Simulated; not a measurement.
# What PBE and PBE0 cost for Ga4H6O9

Ga4H6O9 has 19 atoms, and is taken here as neutral and with spin multiplicity 3, which need not be its ground state. A run at the PBE0-D4/def2-SVP level (284 basis functions) took 1.7 min, on 4 threads of an Arm Neoverse V1. Every run below took under five minutes.

Neighbour distances include: Ga–Ga 2.61 to 2.88 Å, Ga–O 1.77 to 2.07 Å, O–O 1.46 Å, Ga–H 1.54 Å. Single points, run with an electronic-structure code. Settings: def2-SVP (284 functions); unrestricted; no search from other starts. Each run used 4 threads of an Arm Neoverse V1.

| Method | Energy (hartree) | Wall time | Notes |
| --- | --- | --- | --- |
| PBE-D4 | −8376.86803 | 54 s | started from an earlier run |
| r²SCAN-D4 | −8378.36811 | 2.6 min | started from an earlier run |
| PBE0-D4 | −8376.99358 | 1.7 min |  |

No ratio to PBE-D4 is drawn for r²SCAN-D4 or PBE0-D4, because of different settings or a start from an earlier run.

The PBE0-D4 run was launched with `dft run in.yaml --threads 4 --pin off --events-out ev --progress --plain --max-ram 6963MiB`.

Each time is the wall time of a single run on a shared host, where other jobs can slow it. The program was a development build of December 2026, and later builds may differ in speed. The results hold for the settings shown, and need not be converged.
